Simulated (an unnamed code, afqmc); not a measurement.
# The cost of calculations on FeN

FeN has 2 atoms, and is taken here with a charge of +1 and with spin multiplicity 3, which need not be its ground state. A run at the CCSDT(Q)/def2-SVP level (45 basis functions) needed 2.1 min in the unnamed code, on 1 thread of an Arm Neoverse V1.

Neighbour distances: Fe–N 1.73 Å. Single points, computed with the unnamed code. Settings: def2-SVP (45 functions); unrestricted. Hardware for each run: 1 thread of an Arm Neoverse V1.

| Method | Energy (hartree) | Correlation energy (hartree) | Wall time | Notes |
| --- | --- | --- | --- | --- |
| PBE | −1317.53463 | – | 17 s |  |
| B97M-V | −1317.53110 | – | 74 s |  |
| r²SCAN | −1317.78239 | – | 44 s |  |
| HF | −1316.31579 | – | 3.9 s |  |
| B3LYP | −1317.85192 | – | 29 s |  |
| PBE0 | −1317.53457 | – | 21 s |  |
| ωB97M-V | −1317.72558 | – | 47 s |  |
| B2PLYP | −1317.46519 | – | 26 s | 10 frozen orbitals |
| RPA@PBE | −1316.69667 | −0.57120 | 20 s | 10 frozen orbitals |
| CCSD | −1316.55944 | −0.24365 | 0.99 s | 10 frozen orbitals; no search from other starts |

No ratio to PBE is drawn for the higher levels, because of different settings or searches for a lower state. ⟨S²⟩ of the unrestricted determinant reaches 4.29, against 2.00 for a pure spin state. The T1 diagnostic reaches 0.081, so coupled cluster is less dependable here than usual.

Another geometry was used too. Neighbour distances: Fe–N 2.34 Å. The geometry need not be a minimum. Single point, run with afqmc (an in-house AFQMC program). Settings: def2-SVP (45 functions); unrestricted; 12 correlated electrons; integrals made beforehand. AFQMC/HF (phaseless, with the HF trial state; statistical error 1.61 millihartree) result: energy −1316.58336 hartree.

Another geometry was used too. No bond of normal length joins Fe and N, which come within 3.21 Å. The geometry need not be a minimum. Single points, computed with the unnamed code. Settings: def2-SVP (45 functions); unrestricted. Each one ran with 1 thread of an Arm Neoverse V1.

| Method | Energy (hartree) | Correlation energy (hartree) | Wall time | Notes |
| --- | --- | --- | --- | --- |
| PBE | −1317.42426 | – | 20 s |  |
| CCSDT(Q) | −1316.54251 | −0.17410 | 2.1 min | 10 frozen orbitals |

No cost ratio is given, because of searches for a lower state. ⟨S²⟩ of the unrestricted determinant reaches 4.98, against 2.00 for a pure spin state.

The CCSDT(Q) run was launched with `dft run in.yaml --threads 1 --pin off --events-out ev --progress --plain --max-ram 1382MiB`.

Each time is the wall time of a single run on a host shared with other jobs, which makes it rough. The times of the unnamed code are those of a development build of December 2026. Unless noted, its times include a search for a lower state from other starts. The results hold for the settings shown, and need not be converged.
